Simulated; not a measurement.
# LaN3O6: results and run times by method

The system is a crystal of composition LaN3O6. A run at the HSE06 level (10 atoms, 4×4×4 k mesh) took 34 s, on one NVIDIA H100 GPU and 2 threads of an AMD EPYC 7R13 (Zen 3).

Cell: 10 atoms, space group R3m, edges of 6.142 Å, angles of 114.7°, 13.28 Å³ per atom. Single points with forces, stress and bands on a path, run with an electronic-structure code. Settings: no spin polarisation.

| Method | Basis | k mesh | Gap (eV) | Pressure (GPa) | Largest force (eV/Å) | Wall time | Hardware | Notes |
| --- | --- | --- | --- | --- | --- | --- | --- | --- |
| PBE | PAW, 420 eV | 6×6×6 | 2.25 | 3.6 | 0.561 | 10 s | 2 threads, AMD EPYC 7R13 (Zen 3) |  |
| r²SCAN | PAW, 500 eV | 6×6×6 | 2.65 | 0.0 | 0.005 | 15 s | 2 threads, AMD EPYC 7R13 (Zen 3) | also fields on a grid |
| HSE06 | PAW, 420 eV | 4×4×4 | 4.16 | −2.0 | 0.994 | 34 s | 1 × NVIDIA H100 + 2 threads, AMD EPYC 7R13 (Zen 3) | also fields on a grid |
| PBE0 | PAW, 420 eV | 4×4×4 | 4.95 | −2.1 | 0.993 | 47 s | 1 × NVIDIA H100 + 2 threads, AMD EPYC 7R13 (Zen 3) |  |

No ratio to PBE is drawn for r²SCAN, HSE06 or PBE0, since the runs differ in hardware or settings.

Starting cell: 10 atoms, space group R3m, edges of 6.225 Å, angles of 114.8°, 13.77 Å³ per atom. Relaxation of cell and atoms, computed with an electronic-structure code. Settings: plane waves to 500 eV with PAW; a 6×6×6 k mesh; no spin polarisation. r²SCAN took 73 s on 2 threads of an AMD EPYC 7R13 (Zen 3). Result: relaxed volume 13.28 Å³/atom, gap 2.65 eV.

The r²SCAN (relaxation) run was launched with `dft run input.yaml --threads 2 --pin off --max-ram 18432MiB --backend cpu --events-out ev --progress --plain --runs-dir out`.

Each time is the wall time of a single run on a host shared with other jobs, which makes it rough. Other jobs may have used the GPU too. The program was a development build of December 2026, and later builds may differ in speed. Gaps are read on the k mesh, which can miss the band edges. Results belong to these settings; their convergence is not shown here.
